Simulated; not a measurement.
# C4H4Li: results and run times by method

C4H4Li (SMILES [CH2]1[C]2[C]3[CH2][Li]123) has 9 atoms, and is taken here as neutral and with spin multiplicity 2. A run at the CCSD(T)/def2-SVP level (85 basis functions) took 13 s, on 2 threads of an Intel Xeon at 2.7 GHz. Every run below took under a minute.

Neighbour distances: C–C 1.26 to 1.37 Å, Li–C 1.99 to 2.41 Å, C–H 1.10 Å. Single points, computed with an electronic-structure code. Settings: unrestricted. Each run used 2 threads of an Intel Xeon at 2.7 GHz.

| Method | Basis | Energy (hartree) | Correlation energy (hartree) | Wall time | Notes |
| --- | --- | --- | --- | --- | --- |
| MP2 | def2-TZVPP (199 functions) | −161.87326 | −0.67254 | 7.5 s | 4 frozen orbitals |
| CCSD(T) | def2-SVP (85 functions) | −161.60886 | −0.58689 | 13 s | 4 frozen orbitals |

No cost ratio is given, since the runs differ in settings.

The CCSD(T)/def2-SVP run was launched with `dft run input.yaml --threads 2 --pin off --max-ram 4350MiB --events-out events.jsonl --progress --plain --runs-dir runs`.

Each time is the wall time of a single run on a shared host, where other jobs can slow it. The times of the program are those of a development build of December 2026. Unless noted, its times include a search for a lower state from other starts. Results belong to these settings; their convergence is not shown here.
